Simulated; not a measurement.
# The cost of calculations on Cu2F4

Cu2F4 has 6 atoms, and is taken here with a charge of −1 and with spin multiplicity 4, which need not be its ground state. A run at the PBE0-D4/def2-TZVPD level (256 basis functions) finished in 77 s, on 4 threads of an Arm Neoverse V1.

Neighbour distances: Cu–Cu 2.86 Å, Cu–F 1.73 to 1.92 Å. Single points, run with an electronic-structure code. Settings: def2-TZVPD (256 functions); unrestricted; no search from other starts. Each one ran with 4 threads of an Arm Neoverse V1.
- PBE-D4 (started from an earlier run): 7.0 s; energy −3679.84991 hartree
- r²SCAN-D4 (started from an earlier run): 19 s; energy −3680.53441 hartree
- PBE0-D4: 77 s; energy −3679.83738 hartree

No ratio to PBE-D4 is drawn for r²SCAN-D4 or PBE0-D4, because of different settings or a start from an earlier run. The highest filled level lies above zero in at least one run, where the extra charge is then held only by the finite basis.

The PBE0-D4 run was launched with `dft run in.yaml --threads 4 --pin off --events-out ev --progress --plain --max-ram 4787MiB`.

Times are wall-clock times, each measured once on a host shared with other jobs, which makes it rough. The times of the program are those of a development build of December 2026. Results belong to these settings; their convergence is not shown here.
